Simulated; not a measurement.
# GeCl3F at 6 levels of theory: results, times and hardware

GeCl3F has 5 atoms, and is taken here as neutral and with spin multiplicity 3, which need not be its ground state. A run at the CCSD(T)/def2-SVP level (100 basis functions) finished in 40 s, on 2 threads of an Arm Neoverse V2. Every run below took under a minute.

Neighbour distances: Ge–Cl 2.12 Å, Ge–F 1.72 Å. Single points, computed with an electronic-structure code. Settings: unrestricted; no search from other starts. Each run used 2 threads of an Intel Xeon at 2.7 GHz.

| Method | Basis | Energy (hartree) | Dipole (D) | Wall time | Notes |
| --- | --- | --- | --- | --- | --- |
| PBE-D4 | def2-TZVP (190 functions) | −3556.55387 | – | 9.5 s | started from an earlier run |
| r²SCAN-D4 | def2-TZVP (190 functions) | −3557.36895 | – | 37 s | started from an earlier run |
| B3LYP-D4 | cc-pVTZ (175 functions) | −3557.64557 | 1.46 | 11 s | density fitting; also forces |
| PBE0-D4 | def2-TZVP (190 functions) | −3556.68949 | – | 46 s |  |

No ratio to PBE-D4/def2-TZVP is drawn for r²SCAN-D4/def2-TZVP, B3LYP-D4/cc-pVTZ or PBE0-D4/def2-TZVP, because of different settings or a start from an earlier run.

Another geometry was used too. Neighbour distances: Ge–Cl 2.19 to 2.61 Å, Ge–F 1.73 Å. Single points, run with an electronic-structure code. Settings: unrestricted. Each one ran with 2 threads of an Arm Neoverse V2.

| Method | Basis | Energy (hartree) | Correlation energy (hartree) | Wall time | Notes |
| --- | --- | --- | --- | --- | --- |
| MP2 | def2-TZVPP (205 functions) | −3554.46033 | −1.03111 | 28 s | 25 frozen orbitals |
| CCSD(T) | def2-SVP (100 functions) | −3553.39365 | −0.83367 | 40 s | 25 frozen orbitals |

No ratio is drawn from the two times, since the runs differ in settings.

The CCSD(T)/def2-SVP run was launched with `dft run input.yaml --threads 2 --pin off --max-ram 5220MiB --events-out events.jsonl --progress --plain --runs-dir runs`.

Times are wall-clock times, each measured once on a shared host, where other jobs can slow it. The program was a development build of December 2026, and later builds may differ in speed. Unless noted, its times include a search for a lower state from other starts. Results belong to these settings; their convergence is not shown here.
